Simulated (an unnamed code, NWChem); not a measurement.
# Timings for CH6AlNS: LDA, CCSD(T) and more

CH6AlNS (SMILES NC[S][AlH2]) has 10 atoms, and is taken here as neutral and with spin multiplicity 1. A run at the CCSD(T)/def2-TZVPP level (230 basis functions) took 3.7 min in the unnamed code, on 2 threads of an Intel Xeon 6975P-C (Granite Rapids).

Neighbour distances include: Al–S 2.17 Å, C–S 1.83 Å, C–N 1.44 Å, Al–H 1.58 to 1.59 Å. Single points, computed with the unnamed code. Each one ran with 2 threads of an Intel Xeon 6975P-C (Granite Rapids).

| Method | Basis | Energy (hartree) | Correlation energy (hartree) | HOMO–LUMO gap (eV) | Dipole (D) | Wall time | Notes |
| --- | --- | --- | --- | --- | --- | --- | --- |
| LDA | def2-TZVPP (230 functions) | −733.89017 | – | 3.62 | – | 2.1 s |  |
| revPBE-D4 | def2-TZVPP (230 functions) | −737.02965 | – | 3.78 | – | 3.2 s |  |
| B97M-V | def2-TZVPP (230 functions) | −736.99992 | – | 4.30 | – | 12 s |  |
| r²SCAN-D4 | def2-TZVPP (230 functions) | −737.05206 | – | 4.33 | 2.45 | 6.0 s | also forces |
| CAM-B3LYP-D4 | def2-TZVPP (230 functions) | −737.13514 | – | 8.11 | – | 6.0 s |  |
| HSE06-D4 | def2-TZVPP (230 functions) | −736.78134 | – | 5.07 | – | 5.0 s |  |
| PBE0-D4 | def2-TZVPP (230 functions) | −736.80074 | – | 5.84 | – | 4.0 s |  |
| B2PLYP | def2-TZVPP (230 functions) | −736.83430 | – | – | – | 8.0 s | 12 frozen orbitals |
| MP2 | def2-QZVPP (434 functions) | −736.05335 | −0.69610 | – | – | 37 s | 12 frozen orbitals |
| RPA@PBE | def2-TZVPP (230 functions) | −736.39300 | −1.10832 | – | – | 6.5 s | 12 frozen orbitals |
| CCSD(T) | def2-TZVPP (230 functions) | −736.05679 | −0.72266 | – | – | 3.7 min | 12 frozen orbitals |

On like hardware and at like settings, B2PLYP/def2-TZVPP took about 3.9 times as long as LDA/def2-TZVPP, RPA@PBE/def2-TZVPP about 3.2 times and CCSD(T)/def2-TZVPP about 110 times. No ratio to LDA/def2-TZVPP is drawn for r²SCAN-D4/def2-TZVPP or MP2/def2-QZVPP, since the runs differ in settings.

Neighbour distances include: Al–S 2.17 Å, C–S 1.83 Å, C–N 1.44 Å, Al–H 1.58 to 1.59 Å. Single points with forces, computed with NWChem 7.3.0. Each run used 1 thread of an AMD EPYC 7B13 (Zen 3).

| Method | Basis | Energy (hartree) | Correlation energy (hartree) | HOMO–LUMO gap (eV) | Dipole (D) | Notes |
| --- | --- | --- | --- | --- | --- | --- |
| HF | 3-21G (56 functions) | −731.42749 | – | 11.06 | 3.69 |  |
| B3LYP | 6-31G* (80 functions) | −737.10231 | – | – | 2.72 | Cartesian functions |
| MP2 | 3-21G (56 functions) | −731.71597 | −0.28849 | – | – | 12 frozen orbitals |

No ratio to HF/3-21G is drawn for B3LYP/6-31G* or MP2/3-21G, since the runs differ in settings.

The CCSD(T)/def2-TZVPP run was launched with `dft run in.yaml --threads 2 --pin off --events-out ev --progress --plain --max-ram 4352MiB`.

Each time is the wall time of a single run on a shared host, where other jobs can slow it. The unnamed code was a development build of December 2026, and later builds may differ in speed. Unless noted, its times include a search for a lower state from other starts. The results hold for the settings shown, and need not be converged.
